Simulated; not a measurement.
# LiGeH2F: results and run times by method

LiGeH2F has 5 atoms, and is taken here as neutral and with spin multiplicity 1. A run at the CCSD(T)/def2-TZVPP level (126 basis functions) took 18 s, on 1 thread of an AMD EPYC 7R43 (Zen 3). Every run below took under a minute.

Neighbour distances: Ge–F 2.00 Å, Li–Ge 2.45 Å, Li–F 1.71 Å, Ge–H 1.57 Å. Single points, computed with an electronic-structure code. Each one ran with 1 thread of an AMD EPYC 7R43 (Zen 3).

| Method | Basis | Energy (hartree) | Correlation energy (hartree) | HOMO–LUMO gap (eV) | Dipole (D) | Wall time | Notes |
| --- | --- | --- | --- | --- | --- | --- | --- |
| PBE0 | def2-TZVPD (129 functions) | −2185.28531 | – | 4.57 | 5.29 | 3.3 s | also forces |
| CCSD(T) | def2-TZVPP (126 functions) | −2184.09714 | −0.58593 | – | – | 18 s | 10 frozen orbitals |

No cost ratio is given, since the runs differ in settings.

The CCSD(T)/def2-TZVPP run was launched with `dft run input.yaml --threads 1 --pin off --max-ram 2610MiB --events-out events.jsonl --progress --plain --runs-dir runs`.

Each time is the wall time of a single run on a shared host, where other jobs can slow it. The program was a development build of December 2026, and later builds may differ in speed. Unless noted, its times include a search for a lower state from other starts. The results hold for the settings shown, and need not be converged.
